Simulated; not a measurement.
# How long does CCSD(T) take for AlNH4S?

AlNH4S (SMILES [NH2][AlH][SH]) has 7 atoms, and is taken here as neutral and with spin multiplicity 1. A run at the CCSD(T)/def2-TZVP level (129 basis functions) needed 5.4 s, on 2 threads of an Arm Neoverse V2.

Neighbour distances include: Al–S 2.20 Å, Al–N 1.77 Å, S–H 1.35 Å, Al–H 1.57 Å. Single points, computed with an electronic-structure code. Each run used 2 threads of an Arm Neoverse V2.
- PBE0 (def2-TZVPD, 162 functions; also forces): 2.5 s; energy −697.58343 hartree, HOMO–LUMO gap 6.97 eV, dipole 2.17 D
- CCSD(T) (def2-TZVP, 129 functions; 11 frozen orbitals): 5.4 s; energy −696.87162 hartree, correlation energy −0.51556 hartree

No cost ratio is given, since the runs differ in settings.

Another geometry was used too. Neighbour distances include: Al–S 2.19 Å, Al–N 1.77 Å, S–H 1.33 Å, Al–H 1.52 Å. Single point, computed with an electronic-structure code. Settings: def2-SVP (70 functions); no search from other starts. r²SCAN-D4 took 0.80 s on 2 threads of an Arm Neoverse V2. Result: energy −697.52232 hartree.

The CCSD(T)/def2-TZVP run was launched with `dft run input.yaml --threads 2 --pin off --max-ram 4350MiB --events-out events.jsonl --progress --plain --runs-dir runs`.

Times are wall-clock times, each measured once on a shared host, where other jobs can slow it. The times of the program are those of a development build of December 2026. Unless noted, its times include a search for a lower state from other starts. The results hold for the settings shown, and need not be converged.
